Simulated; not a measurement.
# Timings for C3H4Si: PBE, CCSD(T) and more

C3H4Si has 8 atoms, and is taken here as neutral and with spin multiplicity 1. A run at the CCSD(T)/def2-TZVPP level (191 basis functions) needed 46 s, on 2 threads of an Arm Neoverse V2. Every run below took under a minute.

Neighbour distances: Si–C 1.85 to 1.96 Å, C–C 1.38 to 1.53 Å, Si–H 1.49 Å, C–H 1.09 Å. Single points, run with an electronic-structure code. Settings: def2-TZVPP (191 functions). Each run used 2 threads of an Arm Neoverse V2.
- PBE-D4: 2.0 s; energy −405.81153 hartree
- r²SCAN-D4: 4.4 s; energy −406.01036 hartree
- B3LYP-D4: 2.4 s; energy −406.13717 hartree
- PBE0-D4: 2.5 s; energy −405.84397 hartree, HOMO–LUMO gap 3.98 eV
- ωB97M-V: 9.0 s; energy −406.03347 hartree
- CCSD(T) (8 frozen orbitals): 46 s; energy −405.39742 hartree, correlation energy −0.65752 hartree

On like hardware and at like settings, r²SCAN-D4 took about 2.2 times as long as PBE-D4, ωB97M-V about 4.5 times and CCSD(T) about 23 times.

The CCSD(T) run was launched with `dft run in.yaml --threads 2 --pin off --events-out ev --progress --plain --max-ram 4352MiB`.

Each time is the wall time of a single run on a shared host, where other jobs can slow it. The program was a development build of December 2026, and later builds may differ in speed. Unless noted, its times include a search for a lower state from other starts. The results hold for the settings shown, and need not be converged.
